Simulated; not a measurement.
C2H4FN: results and run times by method

C2H4FN has 8 atoms, and is taken here with a charge of −1 and with spin multiplicity 2. A run at the B3LYP/6-31G* level (68 basis functions) took 7.5 s, on 1 thread of an Arm Neoverse V2. Every run below took under ten seconds.

Neighbour distances: C–F 1.35 Å, C–N 1.24 to 1.44 Å, C–H 1.09 Å. Single points, computed with an electronic-structure code. Settings: unrestricted. Hardware for each run: 1 thread of an Arm Neoverse V2.

Method  Basis                  Energy (hartree)  Wall time
HF      3-21G (44 functions)   −230.50736        0.54 s
B3LYP   6-31G* (68 functions)  −233.07188        7.5 s

No ratio is drawn from the two times, since the runs differ in settings. The highest filled level lies above zero in at least one run, where the extra charge is then held only by the finite basis.

The B3LYP/6-31G* run was launched with:
    dft run input.yaml --threads 1 --pin off --max-ram 2610MiB --events-out events.jsonl --progress --plain --runs-dir runs

Times are wall-clock times, each measured once on a host shared with other jobs, which makes it rough. The times of the program are those of a development build of December 2026. Unless noted, its times include a search for a lower state from other starts. Results belong to these settings; their convergence is not shown here.
